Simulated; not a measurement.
# Timings for C2H4B: PBE, CCSD(T) and more

C2H4B has 7 atoms, and is taken here as neutral and with spin multiplicity 2. A run at the CCSD(T)/def2-TZVPP level (149 basis functions) finished in 43 s, on 2 threads of an Arm Neoverse V2. Every run below took under a minute.

Neighbour distances: C–C 1.50 Å, B–C 1.39 Å, C–H 1.09 Å. Single points, computed with an electronic-structure code. Settings: def2-TZVPP (149 functions); unrestricted. Each run used 2 threads of an Arm Neoverse V2.

| Method | Energy (hartree) | Correlation energy (hartree) | Wall time | Notes |
| --- | --- | --- | --- | --- |
| PBE-D4 | −103.19658 | – | 3.1 s |  |
| r²SCAN-D4 | −103.28281 | – | 5.5 s |  |
| B3LYP-D4 | −103.36349 | – | 2.9 s |  |
| PBE0-D4 | −103.21369 | – | 3.2 s |  |
| ωB97M-V | −103.28620 | – | 18 s |  |
| CCSD(T) | −103.09868 | −0.44766 | 43 s | 3 frozen orbitals |

No ratio to PBE-D4 is drawn for the higher levels, because of different settings or searches for a lower state. ⟨S²⟩ of the unrestricted determinant reaches 0.93, against 0.75 for a pure spin state.

The CCSD(T) run was launched with `dft run in.yaml --threads 2 --pin off --events-out ev --progress --plain --max-ram 4352MiB`.

Each time is the wall time of a single run on a shared host, where other jobs can slow it. The times of the program are those of a development build of December 2026. Unless noted, its times include a search for a lower state from other starts. The results hold for the settings shown, and need not be converged.
